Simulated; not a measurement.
# Timings for BeAl: PBE, full CI and more

BeAl has 2 atoms, and is taken here with a charge of +1 and with spin multiplicity 3, which need not be its ground state. A run at the full CI/aug-cc-pVDZ level (50 basis functions) finished in 3.9 s, on 1 thread of an Arm Neoverse V2. Every run below took under a minute.

Neighbour distances: Be–Al 2.41 Å. Single points, run with an electronic-structure code.

| Method | Basis | Energy (hartree) | Correlation energy (hartree) | Wall time | Hardware | Notes |
| --- | --- | --- | --- | --- | --- | --- |
| PBE | aug-cc-pVDZ (50 functions) | −256.60331 | – | 4.4 s | 1 thread, Arm Neoverse V2 | unrestricted |
| r²SCAN | aug-cc-pVDZ (50 functions) | −256.73279 | – | 15 s | 1 thread, Arm Neoverse V2 | unrestricted; also forces |
| HF | aug-cc-pVDZ (50 functions) | −256.22144 | – | 0.54 s | 1 thread, Arm Neoverse V2 | unrestricted |
| B3LYP | aug-cc-pVDZ (50 functions) | −256.79633 | – | 7.0 s | 1 thread, Arm Neoverse V2 | unrestricted |
| BHLYP | aug-cc-pVDZ (50 functions) | −256.77598 | – | 4.0 s | 1 thread, Arm Neoverse V2 | unrestricted |
| CAM-B3LYP | aug-cc-pVDZ (50 functions) | −256.75330 | – | 4.4 s | 1 thread, Arm Neoverse V2 | unrestricted |
| B2PLYP | aug-cc-pVDZ (50 functions) | −256.63612 | – | 5.5 s | 1 thread, Arm Neoverse V2 | 6 frozen orbitals; unrestricted |
| RPA@PBE | aug-cc-pVDZ (50 functions) | −256.32850 | −0.13102 | 7.5 s | 1 thread, Arm Neoverse V2 | 6 frozen orbitals; unrestricted |
| MRCISD+Q(4,6) | def2-mTZVP (33 functions) | −256.27403 | – | 1.4 s | 1 thread, Arm Neoverse V2 | frozen core; restricted open-shell |
| CCSD(T) | aug-cc-pVDZ (50 functions) | −256.27065 | −0.04921 | 3.8 s | 1 thread, Arm Neoverse V2 | 6 frozen orbitals; unrestricted; also forces |
| CCSD(T) | def2-QZVPP (106 functions) | −256.28619 | −0.05643 | 12 s | 4 threads, Arm Neoverse N1 | 6 frozen orbitals; unrestricted |
| CCSDT(Q) | aug-cc-pVDZ (50 functions) | −256.27118 | −0.04974 | 9.0 s | 1 thread, Arm Neoverse V2 | 6 frozen orbitals; unrestricted |
| full CI | aug-cc-pVDZ (50 functions) | −256.27117 | – | 3.9 s | 1 thread, Arm Neoverse V2 | 6 frozen orbitals; restricted open-shell |

No ratio to PBE/aug-cc-pVDZ is drawn for the higher levels, because of different hardware or settings or searches for a lower state. CCSDT(Q)/aug-cc-pVDZ lies 0.53 millihartree below CCSD(T)/aug-cc-pVDZ.

The full CI/aug-cc-pVDZ run was launched with `dft run in.yaml --threads 1 --pin off --events-out ev --progress --plain --max-ram 2393MiB`.

Times are wall-clock times, each measured once on a shared host, where other jobs can slow it. The program was a development build of December 2026, and later builds may differ in speed. Unless noted, its times include a search for a lower state from other starts. Results belong to these settings; their convergence is not shown here.
